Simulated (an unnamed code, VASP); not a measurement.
# The cost of calculations on TlSnCl3

The system is a crystal of composition TlSnCl3. A run at the HSE06 level (5 atoms, 4×4×4 k mesh) needed 68 s in the unnamed code, on 4 threads of an Arm Neoverse V1.

Cell: 5 atoms, space group Pm-3m, edges of 5.517 Å, angles of 90°, 33.59 Å³ per atom. Single points with forces and stress, run with the unnamed code. Settings: a 4×4×4 k mesh; no spin polarisation.
- PBE (plane waves to 420 eV with PAW): 1.2 s on 4 threads of an Arm Neoverse V1; gap 0.64 eV, pressure 1.0 GPa
- r²SCAN (plane waves to 500 eV with PAW): 4.1 s on 2 threads of an Arm Neoverse V2; gap 0.74 eV, pressure 0.0 GPa
- HSE06 (plane waves to 420 eV with PAW; also bands on a path): 68 s on 4 threads of an Arm Neoverse V1; gap 1.15 eV, pressure 0.6 GPa

No ratio to PBE is drawn for r²SCAN or HSE06, since the runs differ in hardware or settings. From PBE to HSE06 the gap goes from 0.64 to 1.15 eV.

Starting cell: 5 atoms, space group Pm-3m, edges of 5.577 Å, angles of 90°, 34.69 Å³ per atom. Relaxations of cell and atoms, run with VASP 6.6.1. Settings: plane waves to 600 eV with PAW (Cl, Sn_d, Tl_d); a 4×4×4 k mesh; no spin polarisation. Hardware for each run: 1 MPI rank on an AMD EPYC 9R45 (Zen 5).
- LDA: relaxed volume 30.87 Å³/atom, no gap
- r²SCAN: relaxed volume 33.61 Å³/atom, gap 0.74 eV

The cell relaxes to 33.61 Å³ per atom with r²SCAN, against 30.87 with LDA.

The HSE06 run was launched with `dft run input.yaml --threads 4 --pin off --max-ram 4608MiB --backend cpu --events-out ev --progress --plain --runs-dir out`.

Times are wall-clock times, each measured once on a host shared with other jobs, which makes it rough. The unnamed code was a development build of December 2026, and later builds may differ in speed. Gaps are read on the k mesh, which can miss the band edges. The results hold for the settings shown, and need not be converged.
